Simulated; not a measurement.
# C2H6OZn: results and run times by method

C2H6OZn (SMILES C1[CH2][ZnH-][OH+]1) has 10 atoms, and is taken here as neutral and with spin multiplicity 1. A run at the r²SCAN-D4/def2-SVP level (103 basis functions) finished in 2.0 s, on 2 threads of an Arm Neoverse V2. Every run below took under ten seconds.

Neighbour distances include: Zn–O 2.20 Å, Zn–C 2.02 Å, C–O 1.44 Å, C–C 1.52 Å. Single points, run with an electronic-structure code. Each run used 2 threads of an Arm Neoverse V2.

| Method | Basis | Energy (hartree) | Wall time | Notes |
| --- | --- | --- | --- | --- |
| r²SCAN-D4 | def2-SVP (103 functions) | −1933.93438 | 2.0 s | no search from other starts |
| HF | STO-3G (39 functions) | −1909.29069 | 0.53 s |  |

No cost ratio is given, since the runs differ in settings.

The r²SCAN-D4/def2-SVP run was launched with `dft run input.yaml --threads 2 --pin off --max-ram 4350MiB --events-out events.jsonl --progress --plain --runs-dir runs`.

Each time is the wall time of a single run on a shared host, where other jobs can slow it. The program was a development build of December 2026, and later builds may differ in speed. Unless noted, its times include a search for a lower state from other starts. The results hold for the settings shown, and need not be converged.
